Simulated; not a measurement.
How long does CCSD(T) take for GaGeNH?

GaGeNH (SMILES [N-]1[Ga+][GeH-]1) has 4 atoms, and is taken here with a charge of −1 and with spin multiplicity 1. A run at the CCSD(T)/def2-TZVPPD level (162 basis functions) needed 51 s, on 2 threads of an Arm Neoverse V1.

Neighbour distances: Ga–Ge 2.88 Å, Ge–N 1.80 Å, Ga–N 1.88 Å, Ge–H 1.73 Å. Single points, computed with an electronic-structure code. Each one ran with 2 threads of an Arm Neoverse V1.

Method   Basis                        Energy (hartree)  Correlation energy (hartree)  HOMO–LUMO gap (eV)  Wall time  Notes
PBE0     def2-TZVPD (154 functions)   −4056.67832       –                             3.84                3.6 s      also forces
CCSD(T)  def2-TZVPPD (162 functions)  −4054.37249       −0.71360                      –                   51 s       19 frozen orbitals

No ratio is drawn from the two times, since the runs differ in settings.

The CCSD(T)/def2-TZVPPD run was launched with:
    dft run input.yaml --threads 2 --pin off --max-ram 4350MiB --events-out events.jsonl --progress --plain --runs-dir runs

Each time is the wall time of a single run on a host shared with other jobs, which makes it rough. The times of the program are those of a development build of December 2026. Unless noted, its times include a search for a lower state from other starts. Results belong to these settings; their convergence is not shown here.
